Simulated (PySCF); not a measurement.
C4H9ClOSi: results and run times by method

C4H9ClOSi (SMILES C=C(OC)C([SiH3])Cl) has 16 atoms, and is taken here as neutral and with spin multiplicity 1. An NMR calculation at the CAM-B3LYP/pcSseg-1 level (178 basis functions) took 32 s in PySCF, on 1 thread of an Arm Neoverse V1.

Neighbour distances include: C–Cl 1.78 Å, Si–C 1.92 Å, C–O 1.37 to 1.41 Å, C–C 1.33 to 1.49 Å. NMR calculations, computed with PySCF 2.14.0 (with in-house routines). Settings: pcSseg-1 (178 functions); density fitting. Each one ran with 1 thread of an Arm Neoverse V1.

Method     Mean C shielding (ppm)  Mean H shielding (ppm)  HOMO–LUMO gap (eV)  Wall time  Notes
KT3        99.8                    27.74                   4.89                21 s       continuum solvent, tetrahydrofuran
CAM-B3LYP  93.0                    27.72                   9.63                32 s       continuum solvent, dichloromethane

No cost ratio is given, since the runs differ in settings.

Times are wall-clock times, each measured once on a shared host, where other jobs can slow it. Results belong to these settings; their convergence is not shown here.
